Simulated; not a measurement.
# How long does PBE0 take for WH4O5?

WH4O5 has 10 atoms, and is taken here with a charge of −1 and with spin multiplicity 2. A run at the PBE0-D4/def2-TZVPD level (279 basis functions) finished in 12 s, on 4 threads of an Arm Neoverse V2.

Neighbour distances: W–O 1.87 to 1.93 Å, O–O 1.47 Å, W–H 1.72 Å, O–H 0.97 Å. Single points, computed with an electronic-structure code. Settings: def2-TZVPD (279 functions); unrestricted; no search from other starts; core potential. Hardware for each run: 4 threads of an Arm Neoverse V2.
- PBE-D4 (started from an earlier run): 7.5 s; energy −445.57153 hartree
- PBE0-D4: 12 s; energy −445.48651 hartree
- ωB97X-V (started from an earlier run): 36 s; energy −445.72317 hartree

No ratio to PBE-D4 is drawn for PBE0-D4 or ωB97X-V, because of different settings or a start from an earlier run. The highest filled level lies above zero in at least one run, where the extra charge is then held only by the finite basis.

The PBE0-D4 run was launched with `dft run in.yaml --threads 4 --pin off --events-out ev --progress --plain --max-ram 4787MiB`.

Each time is the wall time of a single run on a host shared with other jobs, which makes it rough. The program was a development build of December 2026, and later builds may differ in speed. The results hold for the settings shown, and need not be converged.
